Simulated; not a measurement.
# How long does r²SCAN take for ScAl3N4?

The system is a crystal of composition ScAl3N4. A relaxation of cell and atoms at the r²SCAN level (16 atoms, 4×4×5 k mesh) took 34 s, on 8 threads of an Intel Xeon Platinum 8259CL (Cascade Lake). Every run below took under a minute.

Starting cell: 16 atoms, space group P6_3mc, edges of 6.374, 6.374 and 4.957 Å, angles of 90°, 90° and 120°, 10.90 Å³ per atom. Relaxations of cell and atoms, run with an electronic-structure code. Settings: a 4×4×5 k mesh; no spin polarisation. Hardware for each run: 8 threads of an Intel Xeon Platinum 8259CL (Cascade Lake).
- LDA (plane waves to 420 eV with PAW): 22 s; relaxed volume 11.02 Å³/atom, gap 3.83 eV
- r²SCAN (plane waves to 500 eV with PAW): 34 s; relaxed volume 11.31 Å³/atom, gap 4.38 eV

No ratio is drawn from the two times, since the runs differ in settings.

The r²SCAN run was launched with `dft run input.yaml --threads 8 --pin off --max-ram 12288MiB --backend cpu --events-out ev --progress --plain --runs-dir out`.

Times are wall-clock times, each measured once on a host shared with other jobs, which makes it rough. The times of the program are those of a development build of December 2026. Gaps are read on the k mesh, which can miss the band edges. The results hold for the settings shown, and need not be converged.
